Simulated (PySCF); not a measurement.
The cost of calculations on C5H7BO2

C5H7BO2 (SMILES C#CB(O)OC1CC1) has 15 atoms, and is taken here as neutral and with spin multiplicity 1. A TDDFT calculation at the B3LYP/def2-SVPD level (222 basis functions) needed 32 s in PySCF, on 1 thread of an Arm Neoverse V1. Every run below took under a minute.

Neighbour distances include: C–O 1.39 Å, B–O 1.35 to 1.36 Å, C–C 1.20 to 1.50 Å, B–C 1.54 Å. NMR calculation with field gradients, computed with PySCF 2.14.0 (with in-house routines). Settings: pcSseg-1 (171 functions); density fitting. PBE0 took 41 s on 1 thread of an Arm Neoverse N1. Result: mean C shielding 136.0 ppm, mean H shielding 29.88 ppm, HOMO–LUMO gap 7.20 eV.

Another geometry was used too. Neighbour distances include: C–O 1.39 Å, B–O 1.35 to 1.36 Å, C–C 1.22 to 1.51 Å, B–C 1.54 Å. TDDFT calculation with polarisability, run with PySCF 2.14.0 (with in-house routines). Settings: def2-SVPD (222 functions); density fitting; continuum solvent, benzene. B3LYP (6 singlets) took 32 s on 1 thread of an Arm Neoverse V1. Result: lowest singlet excitation 5.61 eV, HOMO–LUMO gap 6.63 eV.

Times are wall-clock times, each measured once on a shared host, where other jobs can slow it. The results hold for the settings shown, and need not be converged.
